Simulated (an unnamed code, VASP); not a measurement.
How long does HSE06 take for PtPb3?

The system is a crystal of composition PtPb3. A run at the HSE06 level (4 atoms, 2×2×2 k mesh) needed 3.8 min in VASP, with 1 MPI rank on an Intel Xeon.

Starting cell: 4 atoms, space group Pm-3m, edges of 4.945 Å, angles of 90°, 30.24 Å³ per atom. Relaxations of cell and atoms, run with the unnamed code. Settings: a 4×4×4 k mesh; no spin polarisation. Hardware for each run: 1 thread of an Arm Neoverse V1.

Method  Basis        Relaxed volume (Å³/atom)  Gap (eV)
PBE     PAW, 420 eV  26.37                     none
r²SCAN  PAW, 500 eV  25.50                     none

Another cell: 4 atoms, space group Pm-3m, edges of 4.736 Å, angles of 90°, 26.55 Å³ per atom. Single points, computed with VASP 6.6.1. Settings: no spin polarisation.

Method  Basis                   k mesh  Gap (eV)  Pressure (GPa)  Wall time  Hardware
PBE     PAW (Pb_d, Pt), 500 eV  6×6×6   none      −1.1            48 s       1 MPI rank, Intel Xeon Platinum 8481C (Sapphire Rapids)
HSE06   PAW (Pb_d, Pt), 400 eV  2×2×2   none      1.4             3.8 min    1 MPI rank, Intel Xeon

No cost ratio is given, since the runs differ in hardware and settings. The time of HSE06 includes a first step with PBE, which took 9.5 s.

Each step of the HSE06 run was launched with:
    mpirun -np 1 vasp_std > vasp.out

Each time is the wall time of a single run on a host shared with other jobs, which makes it rough. The unnamed code was a development build of December 2026. The 2×2×2 mesh is coarse, and a denser one would cost more. The results hold for the settings shown, and need not be converged.
